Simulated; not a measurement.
# C4H6FNSi: results and run times by method

C4H6FNSi (SMILES N[Si]1(F)C=CC=C1) has 13 atoms, and is taken here as neutral and with spin multiplicity 1. A run at the CCSD(T)/def2-SVP level (132 basis functions) took 33 s, on 2 threads of an Intel Xeon Platinum 8375C (Ice Lake). Every run below took under a minute.

Neighbour distances include: Si–F 1.64 Å, Si–N 1.71 Å, Si–C 1.87 Å, C–C 1.35 to 1.49 Å. Single points, computed with an electronic-structure code. Hardware for each run: 2 threads of an Intel Xeon Platinum 8375C (Ice Lake).
- MP2 (def2-TZVPP, 312 functions; 11 frozen orbitals): 19 s; energy −599.20113 hartree, correlation energy −1.20190 hartree
- CCSD(T) (def2-SVP, 132 functions; 11 frozen orbitals): 33 s; energy −598.56654 hartree, correlation energy −1.04375 hartree

No cost ratio is given, since the runs differ in settings.

Another geometry was used too. Neighbour distances include: Si–F 1.62 Å, Si–N 1.72 Å, Si–C 1.89 Å, C–C 1.34 to 1.46 Å. Single point, computed with an electronic-structure code. Settings: def2-SVP (132 functions); no search from other starts. r²SCAN-D4 took 2.5 s on 2 threads of an Intel Xeon Platinum 8375C (Ice Lake). Result: energy −599.66342 hartree, HOMO–LUMO gap 3.24 eV.

The CCSD(T)/def2-SVP run was launched with `dft run input.yaml --threads 2 --pin off --max-ram 5220MiB --events-out events.jsonl --progress --plain --runs-dir runs`.

Times are wall-clock times, each measured once on a host shared with other jobs, which makes it rough. The program was a development build of December 2026, and later builds may differ in speed. Unless noted, its times include a search for a lower state from other starts. Results belong to these settings; their convergence is not shown here.
